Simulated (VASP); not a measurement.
KSb at 2 levels of theory: results, times and hardware

The system is a crystal of composition KSb. A run at the r²SCAN level (2 atoms, 9×9×9 k mesh) took 78 s in VASP, with 1 MPI rank on an Intel Xeon Platinum 8488C (Sapphire Rapids). Every run below took under five minutes.

Cell: 2 atoms, space group Fm-3m, edges of 4.718 Å, angles of 60°, 37.12 Å³ per atom. Single point with fields on a grid, run with VASP 6.6.1. Settings: plane waves to 520 eV with PAW (K_sv, Sb); a 9×9×9 k mesh; no spin polarisation. PBEsol took 76 s with 1 MPI rank on an AMD EPYC 7R43 (Zen 3). Result: no gap, pressure 2.1 GPa.

Another cell: 2 atoms, space group Fm-3m, edges of 4.668 Å, angles of 60°, 35.97 Å³ per atom. Single point with fields on a grid, computed with VASP 6.6.1. Settings: plane waves to 550 eV with PAW (K_sv, Sb); a 9×9×9 k mesh; no spin polarisation. r²SCAN took 78 s with 1 MPI rank on an Intel Xeon Platinum 8488C (Sapphire Rapids). Result: no gap, pressure 4.2 GPa.

The time of r²SCAN includes a first step with PBE, which took 14 s.

Each step of the r²SCAN run was launched with:
    mpirun -np 1 vasp_std > vasp.out

Each time is the wall time of a single run on a host shared with other jobs, which makes it rough. Results belong to these settings; their convergence is not shown here.
